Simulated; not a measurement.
# CoGa: results and run times by method

The system is a crystal of composition CoGa. A run at the r²SCAN level (4 atoms, 18×18×12 k mesh) finished in 4.0 min, on 4 threads of an Intel Xeon 6975P-C (Granite Rapids).

Cell: 4 atoms, space group C2/m, edges of 4.724, 4.724 and 4.180 Å, angles of 107.7°, 107.7° and 34°, 12.36 Å³ per atom. Single points with forces, stress, bands on a path, DOS, Bader charges and populations, run with an electronic-structure code. Settings: an 18×18×12 k mesh; spin-polarised. Hardware for each run: 4 threads of an Intel Xeon 6975P-C (Granite Rapids).
- PBE (plane waves to 420 eV with PAW; started from an earlier run): 65 s; no gap, pressure 0.0 GPa, largest force 0.001 eV/Å, net moment 1.07 μB
- r²SCAN (plane waves to 500 eV with PAW; also fields on a grid): 4.0 min; no gap, pressure −3.0 GPa, largest force 0.455 eV/Å, net moment 2.08 μB

No cost ratio is given, since the runs differ in settings.

The r²SCAN run was launched with `dft run input.yaml --threads 4 --pin off --max-ram 8192MiB --backend cpu --events-out ev --progress --plain --runs-dir out`.

Times are wall-clock times, each measured once on a shared host, where other jobs can slow it. The times of the program are those of a development build of December 2026. With spin, its times can include a search for a lower state. Some runs may not have reached the lowest state. Results belong to these settings; their convergence is not shown here.
